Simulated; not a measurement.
# C4H2Te at 3 levels of theory: results, times and hardware

C4H2Te has 7 atoms, and is taken here with a charge of +1 and with spin multiplicity 2. A run at the PBE0-D4/def2-TZVP level (186 basis functions) needed 6.0 s, on 2 threads of an Arm Neoverse V2, building on an earlier run. Every run below took under ten seconds.

Neighbour distances: C–Te 2.05 Å, C–C 1.23 Å, C–H 1.08 Å. Single points, run with an electronic-structure code. Settings: def2-TZVP (186 functions); unrestricted; no search from other starts; core potential; started from an earlier run. Hardware for each run: 2 threads of an Arm Neoverse V2.
- PBE-D4: 4.0 s; energy −421.04678 hartree
- r²SCAN-D4: 9.5 s; energy −421.25198 hartree
- PBE0-D4: 6.0 s; energy −421.05713 hartree

No ratio to PBE-D4 is drawn for r²SCAN-D4 or PBE0-D4, because of a start from an earlier run.

The PBE0-D4 run was launched with `dft run in.yaml --threads 2 --pin off --events-out ev --progress --plain --max-ram 4352MiB`.

Times are wall-clock times, each measured once on a shared host, where other jobs can slow it. The times of the program are those of a development build of December 2026. Results belong to these settings; their convergence is not shown here.
